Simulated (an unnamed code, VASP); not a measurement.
What r²SCAN cost for Rb3ScCl6

The system is a crystal of composition Rb3ScCl6. A relaxation of cell and atoms at the r²SCAN+rVV10 level (10 atoms, 4×4×4 k mesh) took 62 s in the unnamed code, on 4 threads of an Arm Neoverse V2.

Starting cell: 10 atoms, space group I4/mmm, edges of 7.993 Å, angles of 119.3°, 119.3° and 91.1°, 36.46 Å³ per atom. Relaxation of cell and atoms, computed with the unnamed code. Settings: plane waves to 500 eV with PAW; a 4×4×4 k mesh; no spin polarisation. r²SCAN+rVV10 took 62 s on 4 threads of an Arm Neoverse V2. Result: relaxed volume 36.47 Å³/atom, gap 4.50 eV.

Starting cell: 10 atoms, space group I4/mmm, edges of 7.808 Å, angles of 119.3°, 119.3° and 91.2°, 33.99 Å³ per atom. Relaxation of cell and atoms, computed with VASP 6.6.1. Settings: plane waves to 500 eV with PAW (Cl, Rb_sv, Sc_sv); a 4×4×4 k mesh; no spin polarisation; PBEsol. Result: relaxed volume 36.40 Å³/atom, gap 4.02 eV.

The r²SCAN+rVV10 run was launched with:
    dft run input.yaml --threads 4 --pin off --max-ram 4608MiB --backend cpu --events-out ev --progress --plain --runs-dir out

Each time is the wall time of a single run on a shared host, where other jobs can slow it. The times of the unnamed code are those of a development build of December 2026. Gaps are read on the k mesh, which can miss the band edges. The results hold for the settings shown, and need not be converged.
